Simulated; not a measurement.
Ga31CN32 at 2 levels of theory: results, times and hardware

The system is a supercell of composition Ga31CN32 with a charge of −1 per cell. A run at the HSE06 level (64 atoms, 1×1×1 shifted k mesh) needed 13 s, on one NVIDIA GB200 GPU and 8 threads of an Arm Neoverse V2. Every run below took under a minute.

Cell: 64 atoms, edges of 8.996 Å, angles of 90°, 11.38 Å³ per atom. Single point with forces, populations and analysis of states, computed with an electronic-structure code. Settings: plane waves to 420 eV with PAW; a 1×1×1 shifted k mesh; no spin polarisation; symmetry off. HSE06 took 13 s on one NVIDIA GB200 GPU and 8 threads of an Arm Neoverse V2. Result: gap 1.20 eV, largest force 0.059 eV/Å.

At one k point in this cell, the results of HSE06 may be off.

Starting cell: 64 atoms, edges of 8.996 Å, angles of 90°, 11.38 Å³ per atom. Its atoms' positions may differ from those above. Relaxation of the atoms, run with an electronic-structure code. Further output: populations. Settings: plane waves to 420 eV with PAW; a 1×1×1 shifted k mesh; no spin polarisation; symmetry off. PBEsol took 6.8 s on one NVIDIA GB200 GPU and 8 threads of an Arm Neoverse V2. Result: gap 0.90 eV.

The HSE06 run was launched with:
    dft run in.yaml --threads 8 --pin off --max-ram 118750MiB --runs-dir r --events-out ev --progress --plain --backend cuda --devices 0, --max-vram 170GiB

Each time is the wall time of a single run on a shared host, where other jobs can slow it. Other jobs may have used the GPU too. The times of the program are those of a development build of December 2026. Gaps lie between the cell's highest filled and lowest empty level on the k mesh. The 1×1×1 mesh is coarse, and a denser one would cost more. The results hold for the settings shown, and need not be converged.
